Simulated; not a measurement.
# The cost of calculations on C2H8AlNSi

C2H8AlNSi (SMILES C[N]1[SiH2][Al]1[CH3]) has 13 atoms, and is taken here as neutral and with spin multiplicity 1. A run at the CCSD(T)/def2-TZVPP level (289 basis functions) needed 1.8 min, on 4 threads of an Intel Xeon Platinum 8488C (Sapphire Rapids). Every run below took under five minutes.

Neighbour distances include: Al–Si 2.30 Å, Si–N 1.77 Å, Al–N 1.78 Å, Al–C 1.95 Å. Single points, run with an electronic-structure code. Each one ran with 4 threads of an Intel Xeon Platinum 8488C (Sapphire Rapids).

| Method | Basis | Energy (hartree) | Correlation energy (hartree) | HOMO–LUMO gap (eV) | Dipole (D) | Wall time | Notes |
| --- | --- | --- | --- | --- | --- | --- | --- |
| BLYP-D4 | def2-TZVPP (289 functions) | −667.73186 | – | 3.75 | – | 1.9 s |  |
| revPBE-D4 | def2-TZVPP (289 functions) | −667.65139 | – | 3.84 | – | 1.9 s |  |
| B97M-V | def2-TZVPP (289 functions) | −667.64002 | – | 4.14 | – | 7.0 s |  |
| r²SCAN-D4 | def2-TZVPP (289 functions) | −667.64581 | – | 4.29 | 2.22 | 3.8 s | also forces |
| HSE06-D4 | def2-TZVPP (289 functions) | −667.36428 | – | 4.79 | – | 3.2 s |  |
| LC-ωPBE | def2-TZVPP (289 functions) | −667.51489 | – | 10.02 | – | 2.7 s |  |
| PBE0-D4 | def2-TZVPP (289 functions) | −667.38534 | – | 5.54 | – | 3.0 s |  |
| PBE-QIDH | def2-TZVPP (289 functions) | −667.18305 | – | – | – | 5.5 s | 13 frozen orbitals |
| MP2 | def2-QZVPP (551 functions) | −666.59558 | −0.80982 | – | – | 22 s | 13 frozen orbitals |
| RPA@PBE | def2-TZVPP (289 functions) | −667.00891 | −1.30642 | – | – | 6.5 s | 13 frozen orbitals |
| CCSD(T) | def2-TZVPP (289 functions) | −666.60756 | −0.84415 | – | – | 1.8 min | 13 frozen orbitals |

On like hardware and at like settings, PBE-QIDH/def2-TZVPP took about 2.8 times as long as BLYP-D4/def2-TZVPP, RPA@PBE/def2-TZVPP about 3.3 times and CCSD(T)/def2-TZVPP about 54 times. No ratio to BLYP-D4/def2-TZVPP is drawn for r²SCAN-D4/def2-TZVPP or MP2/def2-QZVPP, since the runs differ in settings.

Each time is the wall time of a single run on a host shared with other jobs, which makes it rough. The program was a development build of December 2026, and later builds may differ in speed. Unless noted, its times include a search for a lower state from other starts. Results belong to these settings; their convergence is not shown here.
